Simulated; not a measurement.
# The cost of calculations on C3H6SSe

C3H6SSe (SMILES [SeH]C1CCS1) has 11 atoms, and is taken here as neutral and with spin multiplicity 1. A run at the CCSD(T)/def2-TZVPP level (267 basis functions) finished in 81 s, on 4 threads of an Intel Xeon 6975P-C (Granite Rapids). Every run below took under five minutes.

Neighbour distances include: C–Se 1.96 Å, C–S 1.82 to 1.83 Å, C–C 1.53 Å, Se–H 1.47 Å. Single points, computed with an electronic-structure code. Each run used 4 threads of an Intel Xeon 6975P-C (Granite Rapids).

| Method | Basis | Energy (hartree) | Correlation energy (hartree) | HOMO–LUMO gap (eV) | Dipole (D) | Wall time | Notes |
| --- | --- | --- | --- | --- | --- | --- | --- |
| LDA | def2-TZVPP (267 functions) | −2911.81165 | – | 4.02 | – | 0.95 s |  |
| revPBE-D4 | def2-TZVPP (267 functions) | −2917.43281 | – | 4.14 | – | 1.4 s |  |
| B97M-V | def2-TZVPP (267 functions) | −2917.16854 | – | 4.68 | – | 6.0 s |  |
| r²SCAN-D4 | def2-TZVPP (267 functions) | −2917.59392 | – | 4.56 | 2.52 | 3.0 s | also forces |
| HSE06-D4 | def2-TZVPP (267 functions) | −2917.13677 | – | 5.47 | – | 2.6 s |  |
| LC-ωPBE | def2-TZVPP (267 functions) | −2917.18572 | – | 11.28 | – | 1.9 s |  |
| PBE0-D4 | def2-TZVPP (267 functions) | −2917.14885 | – | 6.26 | – | 2.3 s |  |
| PBE-QIDH | def2-TZVPP (267 functions) | −2916.72067 | – | – | – | 4.2 s | 17 frozen orbitals |
| MP2 | def2-QZVPP (510 functions) | −2915.86544 | −1.31019 | – | – | 19 s | 17 frozen orbitals |
| RPA@PBE | def2-TZVPP (267 functions) | −2915.97784 | −1.54775 | – | – | 3.6 s | 17 frozen orbitals |
| CCSD(T) | def2-TZVPP (267 functions) | −2915.53806 | −1.04658 | – | – | 81 s | 17 frozen orbitals |

On like hardware and at like settings, PBE-QIDH/def2-TZVPP took about 3.1 times as long as revPBE-D4/def2-TZVPP, RPA@PBE/def2-TZVPP about 2.7 times and CCSD(T)/def2-TZVPP about 60 times. No ratio to revPBE-D4/def2-TZVPP is drawn for r²SCAN-D4/def2-TZVPP or MP2/def2-QZVPP, since the runs differ in settings.

The CCSD(T)/def2-TZVPP run was launched with `dft run in.yaml --threads 4 --pin off --events-out ev --progress --plain --max-ram 10444MiB`.

Each time is the wall time of a single run on a shared host, where other jobs can slow it. The times of the program are those of a development build of December 2026. Unless noted, its times include a search for a lower state from other starts. Results belong to these settings; their convergence is not shown here.
